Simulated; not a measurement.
# C2H6O2SSi at 8 levels of theory: results, times and hardware

C2H6O2SSi (SMILES O=COC[SiH2]S) has 12 atoms, and is taken here as neutral and with spin multiplicity 1. A run at the CCSD(T)/def2-TZVPP level (292 basis functions) took 7.5 s, on one NVIDIA H100 GPU and 2 threads of an AMD EPYC 7R13 (Zen 3). Every run below took under ten seconds.

Neighbour distances include: Si–S 2.14 Å, Si–C 1.89 Å, C–O 1.20 to 1.44 Å, S–H 1.34 Å. Single points, run with an electronic-structure code. Each one ran with one NVIDIA H100 GPU and 2 threads of an AMD EPYC 7R13 (Zen 3).

| Method | Basis | Energy (hartree) | Correlation energy (hartree) | HOMO–LUMO gap (eV) | Dipole (D) | Wall time | Notes |
| --- | --- | --- | --- | --- | --- | --- | --- |
| PBE-D4 | def2-TZVPP (292 functions) | −917.52775 | – | 5.16 | 2.27 | 3.2 s | also forces |
| r²SCAN-D4 | def2-TZVPP (292 functions) | −917.92880 | – | 5.71 | 2.35 | 3.6 s | also forces |
| B3LYP-D4 | def2-TZVPP (292 functions) | −918.15699 | – | 7.00 | 2.34 | 2.9 s | also forces |
| PBE0-D4 | def2-TZVPP (292 functions) | −917.59100 | – | 7.53 | – | 2.7 s |  |
| ωB97X-V | def2-TZVPP (292 functions) | −917.92027 | – | 12.03 | – | 2.6 s |  |
| B2PLYP | def2-TZVPP (292 functions) | −917.68337 | – | – | – | 4.1 s | 14 frozen orbitals |
| MP2 | def2-QZVPP (548 functions) | −916.76997 | −1.17328 | – | – | 5.5 s | 14 frozen orbitals |
| CCSD(T) | def2-TZVPP (292 functions) | −916.75110 | −1.18502 | – | – | 7.5 s | 14 frozen orbitals |

No ratio to PBE-D4/def2-TZVPP is drawn for the higher levels, because of different settings or a GPU on a shared host.

The CCSD(T)/def2-TZVPP run was launched with `dft run in.yaml --threads 2 --pin off --events-out ev --progress --plain --max-ram 22528MiB --backend cuda --devices 0, --max-vram 18GiB`.

Each time is the wall time of a single run on a host shared with other jobs, which makes it rough. Other jobs may have used the GPU too. The times of the program are those of a development build of December 2026. Unless noted, its times include a search for a lower state from other starts. The results hold for the settings shown, and need not be converged.
